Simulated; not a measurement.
# RuAsTe at 2 levels of theory: results, times and hardware

The system is a crystal of composition RuAsTe. A relaxation of cell and atoms at the r²SCAN+rVV10 level (6 atoms, 6×6×4 k mesh) needed 2.2 min, on 2 threads of an Arm Neoverse V2. Every run below took under ten minutes.

Starting cell: 6 atoms, space group Pmmn, edges of 3.827, 3.784 and 9.581 Å, angles of 90°, 23.13 Å³ per atom. Relaxation of cell and atoms, run with an electronic-structure code. Settings: plane waves to 500 eV with PAW; a 6×6×4 k mesh; no spin polarisation. r²SCAN+rVV10 took 2.2 min on 2 threads of an Arm Neoverse V2. Result: relaxed volume 24.06 Å³/atom, no gap.

Starting cell: 6 atoms, space group P1, edges of 3.795, 3.729 and 9.639 Å, angles of 89.1°, 90.3° and 89.7°, 22.73 Å³ per atom. Relaxation of cell and atoms, run with an electronic-structure code. Settings: plane waves to 420 eV with PAW; a 6×6×2 k mesh; no spin polarisation. PBEsol took 5.8 min on 2 threads of an Intel Xeon Platinum 8259CL (Cascade Lake). Result: relaxed volume 23.65 Å³/atom, no gap.

The r²SCAN+rVV10 run was launched with `dft run input.yaml --threads 2 --pin off --max-ram 2211MiB --backend cpu --events-out ev --progress --plain --runs-dir out`.

Each time is the wall time of a single run on a shared host, where other jobs can slow it. The program was a development build of December 2026, and later builds may differ in speed. The results hold for the settings shown, and need not be converged.
